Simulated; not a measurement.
# What PBE and PBE0 cost for B2O3

B2O3 has 5 atoms, and is taken here with a charge of −1 and with spin multiplicity 2. A run at the PBE0-D4/def2-TZVPD level (194 basis functions) needed 5.5 s, on 4 threads of an Arm Neoverse V2, building on an earlier run. Every run below took under ten seconds.

Neighbour distances: B–O 1.22 to 1.32 Å. Single points, computed with an electronic-structure code. Settings: def2-TZVPD (194 functions); unrestricted; no search from other starts; started from an earlier run. Each one ran with 4 threads of an Arm Neoverse V2.
- PBE-D4: 4.1 s; energy −275.35654 hartree
- r²SCAN-D4: 7.5 s; energy −275.51545 hartree
- PBE0-D4: 5.5 s; energy −275.34585 hartree

No ratio to PBE-D4 is drawn for r²SCAN-D4 or PBE0-D4, because of a start from an earlier run. The highest filled level lies above zero in at least one run, where the extra charge is then held only by the finite basis.

The PBE0-D4 run was launched with `dft run in.yaml --threads 4 --pin off --events-out ev --progress --plain --max-ram 3916MiB`.

Times are wall-clock times, each measured once on a host shared with other jobs, which makes it rough. The times of the program are those of a development build of December 2026. The results hold for the settings shown, and need not be converged.
